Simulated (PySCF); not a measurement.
# How long does B3LYP take for SiPH5Cl?

SiPH5Cl has 8 atoms, and is taken here as neutral and with spin multiplicity 2. A run at the B3LYP-D3(BJ)/ma-def2-TZVP level (153 basis functions) finished in 26 s in PySCF, on 1 thread of an Intel Xeon at 2.5 GHz.

Neighbour distances: Si–Cl 1.97 Å, Si–P 2.40 Å, P–H 1.38 Å, Si–H 1.46 Å. Single points, run with PySCF 2.14.0 (with in-house routines). Settings: unrestricted; density fitting. Each run used 1 thread of an Intel Xeon at 2.5 GHz.

| Method | Basis | Energy (hartree) | Dipole (D) | Wall time |
| --- | --- | --- | --- | --- |
| r²SCAN-D3(BJ) | ma-def2-TZVP (153 functions) | −1093.92646 | 1.79 | 67 s |
| B3LYP-D3(BJ) | ma-def2-TZVP (153 functions) | −1094.08123 | 1.68 | 26 s |
| CAM-B3LYP-D3(BJ) | cc-pVTZ (172 functions) | −1094.03618 | 1.44 | 39 s |

No ratio to r²SCAN-D3(BJ)/ma-def2-TZVP is drawn for B3LYP-D3(BJ)/ma-def2-TZVP or CAM-B3LYP-D3(BJ)/cc-pVTZ, since the runs differ in settings.

Each time is the wall time of a single run on a shared host, where other jobs can slow it. Results belong to these settings; their convergence is not shown here.
